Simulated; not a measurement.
# Na2F2: results and run times by method

Na2F2 has 4 atoms, and is taken here with a charge of +1 and with spin multiplicity 4, which need not be its ground state. A run at the CCSD(T)/def2-TZVPP level (126 basis functions) took 89 s, on 4 threads of an Arm Neoverse V1, building on an earlier run. Every run below took under five minutes.

Neighbour distances: Na–Na 3.98 Å. No bond of normal length joins Na2, F and F, which come within 2.15 Å. Single points, run with an electronic-structure code. Settings: unrestricted; no search from other starts; started from an earlier run. Each run used 4 threads of an Arm Neoverse V1.

| Method | Basis | Energy (hartree) | Correlation energy (hartree) | Wall time | Notes |
| --- | --- | --- | --- | --- | --- |
| PBE-D4 | def2-TZVP (126 functions) | −523.53130 | – | 3.9 s |  |
| B97M-V | def2-TZVP (126 functions) | −523.78668 | – | 33 s |  |
| r²SCAN-D4 | def2-TZVP (126 functions) | −523.80185 | – | 11 s |  |
| HF | def2-TZVP (126 functions) | −522.37284 | – | 2.3 s |  |
| LC-ωPBE | def2-TZVP (126 functions) | −523.69145 | – | 4.8 s |  |
| r²SCAN0-D4 | def2-TZVP (126 functions) | −523.76880 | – | 8.5 s |  |
| ωB97X-V | def2-TZVP (126 functions) | −523.79468 | – | 30 s |  |
| MP2 | def2-TZVP (126 functions) | −523.09530 | −0.72243 | 2.6 s | 4 frozen orbitals |
| RPA@PBE | def2-TZVP (126 functions) | −523.51887 | −1.36460 | 4.9 s | 4 frozen orbitals |
| CCSD(T) | def2-TZVPP (126 functions) | −523.14184 | −0.76898 | 89 s | 4 frozen orbitals |

No ratio to PBE-D4/def2-TZVP is drawn for the higher levels, because of different settings or a start from an earlier run.

The CCSD(T)/def2-TZVPP run was launched with `dft run in.yaml --threads 4 --pin off --events-out ev --progress --plain --max-ram 3916MiB`.

Times are wall-clock times, each measured once on a host shared with other jobs, which makes it rough. The program was a development build of December 2026, and later builds may differ in speed. Results belong to these settings; their convergence is not shown here.
